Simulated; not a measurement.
# The cost of calculations on Ga2H4O2F2

Ga2H4O2F2 has 10 atoms, and is taken here with a charge of −1 and with spin multiplicity 2. A run at the PBE0/def2-SVPD level (200 basis functions) finished in 15 s, on 2 threads of an Arm Neoverse V1. Every run below took under a minute.

Neighbour distances include: Ga–Ga 2.93 Å, Ga–F 1.76 Å, Ga–O 1.95 Å, Ga–H 1.54 Å. Single point, run with an electronic-structure code. Settings: def2-SVPD (200 functions); unrestricted; no search from other starts. PBE0 took 15 s on 2 threads of an Arm Neoverse V1. Result: energy −4200.84628 hartree.

Another geometry was used too. Neighbour distances include: Ga–Ga 2.90 Å, Ga–F 1.80 Å, Ga–O 1.89 to 2.02 Å, Ga–H 1.48 to 1.55 Å. The geometry need not be a minimum. Single point with forces, run with an electronic-structure code. Settings: cc-pVTZ-DK (262 functions); restricted open-shell. LC-ωPBE took 23 s on 4 threads of an Intel Xeon 6975P-C (Granite Rapids). Result: energy −4240.24469 hartree.

The PBE0/def2-SVPD run was launched with `dft run input.yaml --threads 2 --pin off --max-ram 6090MiB --events-out events.jsonl --progress --plain --runs-dir runs`.

Times are wall-clock times, each measured once on a shared host, where other jobs can slow it. The times of the program are those of a development build of December 2026. Unless noted, its times include a search for a lower state from other starts. The results hold for the settings shown, and need not be converged.
